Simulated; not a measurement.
# What HF and r²SCAN cost for Si2H2OF

Si2H2OF (SMILES [O][SiH](F)[SiH]) has 6 atoms, and is taken here as neutral and with spin multiplicity 2. A run at the r²SCAN-D4/def2-SVP level (74 basis functions) took 7.8 s, on 1 thread of an Intel Xeon at 2.5 GHz (Skylake/Cascade Lake). Every run below took under ten seconds.

Neighbour distances: Si–Si 2.40 Å, Si–F 1.62 Å, Si–O 1.52 Å, Si–H 1.45 to 1.49 Å. Single points, computed with an electronic-structure code. Settings: unrestricted. Each one ran with 1 thread of an Intel Xeon at 2.5 GHz (Skylake/Cascade Lake).

| Method | Basis | Energy (hartree) | Wall time | Notes |
| --- | --- | --- | --- | --- |
| r²SCAN-D4 | def2-SVP (74 functions) | −754.76437 | 7.8 s | no search from other starts |
| HF | STO-3G (30 functions) | −744.13257 | 3.6 s |  |

No cost ratio is given, since the runs differ in settings. ⟨S²⟩ of the unrestricted determinant reaches 1.16, against 0.75 for a pure spin state.

The r²SCAN-D4/def2-SVP run was launched with `dft run input.yaml --threads 1 --pin off --max-ram 2610MiB --events-out events.jsonl --progress --plain --runs-dir runs`.

Times are wall-clock times, each measured once on a host shared with other jobs, which makes it rough. The times of the program are those of a development build of December 2026. Unless noted, its times include a search for a lower state from other starts. The results hold for the settings shown, and need not be converged.
